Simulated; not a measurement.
# The cost of calculations on Cd6Te

The system is a crystal of composition Cd6Te. A run at the r²SCAN level (7 atoms, 6×6×6 k mesh) finished in 45 s, on 1 thread of an Intel Xeon Platinum 8175M (Skylake). Every run below took under a minute.

Cell: 7 atoms, space group P6/mmm, edges of 5.864, 5.864 and 6.141 Å, angles of 90°, 90° and 120°, 26.12 Å³ per atom. Single points with forces and stress, run with an electronic-structure code. Settings: no spin polarisation. Hardware for each run: 1 thread of an Intel Xeon Platinum 8175M (Skylake).

| Method | Basis | k mesh | Gap (eV) | Pressure (GPa) | Wall time |
| --- | --- | --- | --- | --- | --- |
| PBE | PAW, 420 eV | 6×6×4 | none | −0.1 | 14 s |
| r²SCAN | PAW, 500 eV | 6×6×6 | none | −1.5 | 45 s |

No cost ratio is given, since the runs differ in settings.

The r²SCAN run was launched with `dft run input.yaml --threads 1 --pin off --max-ram 2560MiB --backend cpu --events-out ev --progress --plain --runs-dir out`.

Each time is the wall time of a single run on a shared host, where other jobs can slow it. The program was a development build of December 2026, and later builds may differ in speed. The results hold for the settings shown, and need not be converged.
